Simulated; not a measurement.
Timings for C2H9PSi2: r²SCAN, PBE0 and more

C2H9PSi2 (SMILES P[SiH2]C1C[SiH2]1) has 14 atoms, and is taken here as neutral and with spin multiplicity 1. A run at the PBE0/def2-QZVP level (594 basis functions) took 18 s, on 4 threads of an Arm Neoverse V1. Every run below took under a minute.

Neighbour distances include: Si–P 2.25 Å, Si–C 1.88 to 1.90 Å, C–C 1.54 Å, P–H 1.38 Å. Single points, computed with an electronic-structure code. Hardware for each run: 2 threads of an Arm Neoverse N1.

Method     Basis                     Energy (hartree)  Wall time  Notes
r²SCAN-D4  def2-SVP (127 functions)  −1001.44943       5.4 s      no search from other starts
HF         STO-3G (46 functions)     −988.13839        0.40 s

No ratio is drawn from the two times, since the runs differ in settings.

Another geometry was used too. Neighbour distances include: Si–P 2.24 Å, Si–C 1.88 to 1.90 Å, C–C 1.54 Å, P–H 1.38 Å. Single point, computed with an electronic-structure code. Settings: def2-QZVP (594 functions). PBE0 took 18 s on 4 threads of an Arm Neoverse V1. Result: energy −1001.54737 hartree, HOMO–LUMO gap 6.68 eV.

The PBE0/def2-QZVP run was launched with:
    dft run input.yaml --threads 4 --pin off --max-ram 10800MiB --backend cpu --events-out ev --progress --plain --runs-dir out

Times are wall-clock times, each measured once on a host shared with other jobs, which makes it rough. The times of the program are those of a development build of December 2026. Unless noted, its times include a search for a lower state from other starts. Results belong to these settings; their convergence is not shown here.
